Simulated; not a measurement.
# The cost of calculations on Sc2OsPt

The system is a crystal of composition Sc2OsPt. A relaxation of cell and atoms at the r²SCAN level (4 atoms, 12×12×12 k mesh) took 89 s, on 1 thread of an Arm Neoverse V1. Every run below took under five minutes.

Starting cell: 4 atoms, space group Fm-3m, edges of 4.578 Å, angles of 60°, 16.96 Å³ per atom. Relaxations of cell and atoms, computed with an electronic-structure code. Settings: a 12×12×12 k mesh; no spin polarisation. Each run used 1 thread of an Arm Neoverse V1.
- PBE (plane waves to 420 eV with PAW): 39 s; relaxed volume 17.14 Å³/atom, no gap
- r²SCAN (plane waves to 500 eV with PAW): 89 s; relaxed volume 16.87 Å³/atom, no gap

No cost ratio is given, since the runs differ in settings.

The r²SCAN run was launched with `dft run input.yaml --threads 1 --pin off --max-ram 2560MiB --backend cpu --events-out ev --progress --plain --runs-dir out`.

Times are wall-clock times, each measured once on a shared host, where other jobs can slow it. The program was a development build of December 2026, and later builds may differ in speed. Results belong to these settings; their convergence is not shown here.
